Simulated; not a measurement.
# C5H6N2OS: results and run times by method

C5H6N2OS (SMILES COc1ccc[n+]([S-])n1) has 15 atoms, and is taken here as neutral and with spin multiplicity 1. A run at the r²SCAN-D4/def2-SVP level (160 basis functions) finished in 2.3 s, on 4 threads of an Arm Neoverse V2.

Neighbour distances include: N–S 1.63 Å, C–O 1.33 to 1.42 Å, N–N 1.33 Å, C–N 1.32 to 1.35 Å. Single points, computed with an electronic-structure code. Hardware for each run: 4 threads of an Arm Neoverse V2.
- r²SCAN-D4 (def2-SVP, 160 functions; no search from other starts): 2.3 s; energy −776.36012 hartree
- HF (STO-3G, 55 functions): 0.24 s; energy −764.90038 hartree

No ratio is drawn from the two times, since the runs differ in settings.

The r²SCAN-D4/def2-SVP run was launched with `dft run input.yaml --threads 4 --pin off --max-ram 7830MiB --events-out events.jsonl --progress --plain --runs-dir runs`.

Each time is the wall time of a single run on a shared host, where other jobs can slow it. The program was a development build of December 2026, and later builds may differ in speed. Unless noted, its times include a search for a lower state from other starts. The results hold for the settings shown, and need not be converged.
